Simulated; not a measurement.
# Timings for LiSiN: r²SCAN, CCSD(T) and more

LiSiN (SMILES [Li][N]=[Si]) has 3 atoms, and is taken here as neutral and with spin multiplicity 1. A run at the CCSD(T)/def2-TZVPP level (92 basis functions) took 0.94 s, on 1 thread of an AMD EPYC 9R45 (Zen 5). Every run below took under ten seconds.

Neighbour distances: Si–N 1.57 Å, Li–N 1.74 Å. Single points, computed with an electronic-structure code. Each one ran with 1 thread of an AMD EPYC 9R45 (Zen 5).

| Method | Basis | Energy (hartree) | Correlation energy (hartree) | HOMO–LUMO gap (eV) | Dipole (D) | Wall time | Notes |
| --- | --- | --- | --- | --- | --- | --- | --- |
| PBE0 | def2-TZVPD (97 functions) | −351.58844 | – | 5.21 | 5.92 | 0.72 s | also forces |
| CCSD(T) | def2-TZVPP (92 functions) | −351.23362 | −0.37653 | – | – | 0.94 s | 6 frozen orbitals |

No cost ratio is given, since the runs differ in settings.

Another geometry was used too. Neighbour distances: Si–N 1.59 Å, Li–N 1.68 Å. Single point, run with an electronic-structure code. Settings: def2-SVP (41 functions); no search from other starts. r²SCAN-D4 took 0.50 s on 1 thread of an AMD EPYC 9R45 (Zen 5). Result: energy −351.56096 hartree.

The CCSD(T)/def2-TZVPP run was launched with `dft run input.yaml --threads 1 --pin off --max-ram 2610MiB --events-out events.jsonl --progress --plain --runs-dir runs`.

Each time is the wall time of a single run on a host shared with other jobs, which makes it rough. The times of the program are those of a development build of December 2026. Unless noted, its times include a search for a lower state from other starts. Results belong to these settings; their convergence is not shown here.
